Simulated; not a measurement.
# The cost of calculations on GeSbH4S

GeSbH4S has 7 atoms, and is taken here with a charge of −1 and with spin multiplicity 1. A run at the r²SCAN-D4/def2-SVPD level (129 basis functions) took 3.3 s, on 2 threads of an Arm Neoverse V1.

Neighbour distances include: Ge–Sb 3.05 Å, Sb–S 2.80 Å, Ge–S 2.23 Å, Ge–H 1.48 to 1.53 Å. Single points, computed with an electronic-structure code. Each run used 2 threads of an Arm Neoverse V1.
- r²SCAN-D4 (def2-SVPD, 129 functions; no search from other starts; core potential): 3.3 s; energy −2717.50217 hartree
- HF (STO-3G, 58 functions): 0.60 s; energy −8698.37343 hartree

No cost ratio is given, since the runs differ in settings.

The r²SCAN-D4/def2-SVPD run was launched with `dft run input.yaml --threads 2 --pin off --max-ram 4350MiB --events-out events.jsonl --progress --plain --runs-dir runs`.

Times are wall-clock times, each measured once on a host shared with other jobs, which makes it rough. The times of the program are those of a development build of December 2026. Unless noted, its times include a search for a lower state from other starts. Results belong to these settings; their convergence is not shown here.
